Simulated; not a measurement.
# What PBE and CCSD(T) cost for C2H2NSi

C2H2NSi has 6 atoms, and is taken here with a charge of −1 and with spin multiplicity 1. A run at the CCSD(T)/def2-TZVPPD level (193 basis functions) took 22 s, on 2 threads of an Intel Xeon 6975P-C (Granite Rapids). Every run below took under a minute.

Neighbour distances: Si–C 1.75 to 1.93 Å, C–N 1.16 Å, C–H 1.09 Å. Single points, run with an electronic-structure code. Settings: def2-TZVPPD (193 functions). Each run used 2 threads of an Intel Xeon 6975P-C (Granite Rapids).

| Method | Energy (hartree) | Correlation energy (hartree) | HOMO–LUMO gap (eV) | Wall time | Notes |
| --- | --- | --- | --- | --- | --- |
| PBE-D4 | −421.41002 | – | – | 1.2 s |  |
| r²SCAN-D4 | −421.60965 | – | – | 2.4 s |  |
| B3LYP-D4 | −421.74888 | – | – | 2.3 s |  |
| PBE0-D4 | −421.43313 | – | 4.83 | 1.8 s |  |
| ωB97M-V | −421.65349 | – | – | 6.0 s |  |
| CCSD(T) | −420.99809 | −0.68035 | – | 22 s | 8 frozen orbitals |

With matching settings and hardware, r²SCAN-D4 took about 1.9 times as long as PBE-D4, ωB97M-V about 4.8 times and CCSD(T) about 18 times.

The CCSD(T) run was launched with `dft run in.yaml --threads 2 --pin off --events-out ev --progress --plain --max-ram 4352MiB`.

Times are wall-clock times, each measured once on a host shared with other jobs, which makes it rough. The times of the program are those of a development build of December 2026. Unless noted, its times include a search for a lower state from other starts. Results belong to these settings; their convergence is not shown here.
